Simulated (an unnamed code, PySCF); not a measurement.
# Timings for C5H4Cl2O2: r²SCAN, CCSD(T) and more

C5H4Cl2O2 (SMILES O=C(Cl)C1CC1C(=O)Cl) has 13 atoms, and is taken here as neutral and with spin multiplicity 1. A run at the CCSD(T)/def2-SVP level (154 basis functions) took 46 s in the unnamed code, on 4 threads of an Arm Neoverse V2.

Neighbour distances: C–Cl 1.80 Å, C–O 1.19 Å, C–C 1.49 to 1.53 Å, C–H 1.09 Å. Single points, run with the unnamed code. Each run used 4 threads of an Arm Neoverse V2.

| Method | Basis | Energy (hartree) | Correlation energy (hartree) | Wall time | Notes |
| --- | --- | --- | --- | --- | --- |
| MP2 | def2-TZVPP (357 functions) | −1262.16457 | −1.63453 | 11 s | 17 frozen orbitals |
| CCSD(T) | def2-SVP (154 functions) | −1261.20703 | −1.38917 | 46 s | 17 frozen orbitals |

No ratio is drawn from the two times, since the runs differ in settings.

Another geometry was used too. Neighbour distances: C–Cl 1.76 to 1.77 Å, C–O 1.19 Å, C–C 1.47 to 1.53 Å, C–H 1.08 Å. NMR calculation with field gradients, computed with PySCF 2.14.0 (with in-house routines). Settings: pcSseg-1 (187 functions); density fitting; PBE0. Result: mean C shielding 94.3 ppm, mean H shielding 29.46 ppm, HOMO–LUMO gap 6.85 eV.

Another geometry was used too. Neighbour distances: C–Cl 1.76 Å, C–O 1.19 Å, C–C 1.47 to 1.53 Å, C–H 1.08 Å. Single point, computed with the unnamed code. Settings: def2-SVP (154 functions); no search from other starts. r²SCAN-D4 took 2.2 s on 4 threads of an Arm Neoverse V2. Result: energy −1263.00078 hartree.

The CCSD(T)/def2-SVP run was launched with `dft run input.yaml --threads 4 --pin off --max-ram 7830MiB --events-out events.jsonl --progress --plain --runs-dir runs`.

Each time is the wall time of a single run on a host shared with other jobs, which makes it rough. The unnamed code was a development build of December 2026, and later builds may differ in speed. Unless noted, its times include a search for a lower state from other starts. The results hold for the settings shown, and need not be converged.
